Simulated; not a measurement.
The cost of calculations on C3H10Si2

C3H10Si2 (SMILES [SiH3]C1CC1[SiH3]) has 15 atoms, and is taken here as neutral and with spin multiplicity 1. A run at the CCSD(T)/def2-SVP level (128 basis functions) needed 6.0 s, on 2 threads of an Intel Xeon 6975P-C (Granite Rapids).

Neighbour distances: Si–C 1.87 Å, C–C 1.50 to 1.52 Å, Si–H 1.50 Å, C–H 1.09 to 1.10 Å. Single points, run with an electronic-structure code. Hardware for each run: 2 threads of an Intel Xeon 6975P-C (Granite Rapids).

Method   Basis                       Energy (hartree)  Correlation energy (hartree)  Wall time  Notes
MP2      def2-TZVPP (317 functions)  −698.08326        −0.76503                      6.6 s      13 frozen orbitals
CCSD(T)  def2-SVP (128 functions)    −697.70595        −0.71864                      6.0 s      13 frozen orbitals

No cost ratio is given, since the runs differ in settings.

Another geometry was used too. Neighbour distances: Si–C 1.88 Å, C–C 1.50 to 1.51 Å, Si–H 1.46 to 1.47 Å, C–H 1.08 to 1.09 Å. Single point, run with an electronic-structure code. Settings: def2-SVP (128 functions); no search from other starts. r²SCAN-D4 took 1.3 s on 2 threads of an AMD EPYC 9R45 (Zen 5). Result: energy −698.87692 hartree.

The CCSD(T)/def2-SVP run was launched with:
    dft run input.yaml --threads 2 --pin off --max-ram 5220MiB --events-out events.jsonl --progress --plain --runs-dir runs

Times are wall-clock times, each measured once on a host shared with other jobs, which makes it rough. The program was a development build of December 2026, and later builds may differ in speed. Unless noted, its times include a search for a lower state from other starts. Results belong to these settings; their convergence is not shown here.
